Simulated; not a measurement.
# CH6AlNOSi: results and run times by method

CH6AlNOSi (SMILES N=C([SiH3])[O][AlH2]) has 11 atoms, and is taken here as neutral and with spin multiplicity 1. A run at the CCSD(T)/def2-TZVPP level (261 basis functions) took 1.8 min, on 4 threads of an Arm Neoverse V2. Every run below took under five minutes.

Neighbour distances include: Al–O 1.70 Å, Si–C 1.90 Å, C–O 1.35 Å, C–N 1.26 Å. Single points, computed with an electronic-structure code. Hardware for each run: 4 threads of an Arm Neoverse V2.

| Method | Basis | Energy (hartree) | Correlation energy (hartree) | HOMO–LUMO gap (eV) | Dipole (D) | Wall time | Notes |
| --- | --- | --- | --- | --- | --- | --- | --- |
| LDA | def2-TZVPP (261 functions) | −700.12485 | – | 4.03 | – | 1.1 s |  |
| BLYP-D4 | def2-TZVPP (261 functions) | −703.69005 | – | 4.18 | – | 1.8 s |  |
| B97M-V | def2-TZVPP (261 functions) | −703.55505 | – | 4.82 | – | 8.0 s |  |
| r²SCAN-D4 | def2-TZVPP (261 functions) | −703.56921 | – | 4.85 | 2.12 | 4.1 s | also forces |
| HSE06-D4 | def2-TZVPP (261 functions) | −703.26375 | – | 5.66 | – | 2.8 s |  |
| PBE0-D4 | def2-TZVPP (261 functions) | −703.28559 | – | 6.43 | – | 2.6 s |  |
| ωB97X-V | def2-TZVPP (261 functions) | −703.57349 | – | 10.77 | – | 7.0 s |  |
| B2PLYP | def2-TZVPP (261 functions) | −703.35085 | – | – | – | 4.3 s | 13 frozen orbitals |
| MP2 | def2-QZVPP (491 functions) | −702.51518 | −0.85529 | – | – | 17 s | 13 frozen orbitals |
| RPA@PBE | def2-TZVPP (261 functions) | −702.90923 | −1.34435 | – | – | 4.5 s | 13 frozen orbitals |
| CCSD(T) | def2-TZVPP (261 functions) | −702.50920 | −0.87377 | – | – | 1.8 min | 13 frozen orbitals |

At the same numerical settings on the same kind of machine, B2PLYP/def2-TZVPP took about 3.9 times as long as LDA/def2-TZVPP, RPA@PBE/def2-TZVPP about 4.1 times and CCSD(T)/def2-TZVPP about 95 times. No ratio to LDA/def2-TZVPP is drawn for r²SCAN-D4/def2-TZVPP or MP2/def2-QZVPP, since the runs differ in settings.

The CCSD(T)/def2-TZVPP run was launched with `dft run in.yaml --threads 4 --pin off --events-out ev --progress --plain --max-ram 10444MiB`.

Each time is the wall time of a single run on a host shared with other jobs, which makes it rough. The times of the program are those of a development build of December 2026. Unless noted, its times include a search for a lower state from other starts. Results belong to these settings; their convergence is not shown here.
